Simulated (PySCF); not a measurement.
What PBE and PBE0 cost for C9H10O

C9H10O (SMILES COC1=CC=CC=CC=C1) has 20 atoms, and is taken here as neutral and with spin multiplicity 1. An NMR calculation at the PBE0/cc-pVDZ level (190 basis functions) took 32 s in PySCF, on 1 thread of an Arm Neoverse V2. Every run below took under a minute.

Neighbour distances: C–O 1.37 to 1.40 Å, C–C 1.33 to 1.48 Å, C–H 1.08 to 1.10 Å. NMR calculations, run with PySCF 2.14.0 (with in-house routines). Settings: density fitting. Each one ran with 1 thread of an Arm Neoverse V2.

Method  Basis                     Mean C shielding (ppm)  Mean H shielding (ppm)  HOMO–LUMO gap (eV)  Wall time
PBE     pcSseg-1 (220 functions)  53.8                    26.32                   3.19                55 s
PBE0    cc-pVDZ (190 functions)   76.0                    26.57                   5.17                32 s

No ratio is drawn from the two times, since the runs differ in settings.

Times are wall-clock times, each measured once on a shared host, where other jobs can slow it. Results belong to these settings; their convergence is not shown here.
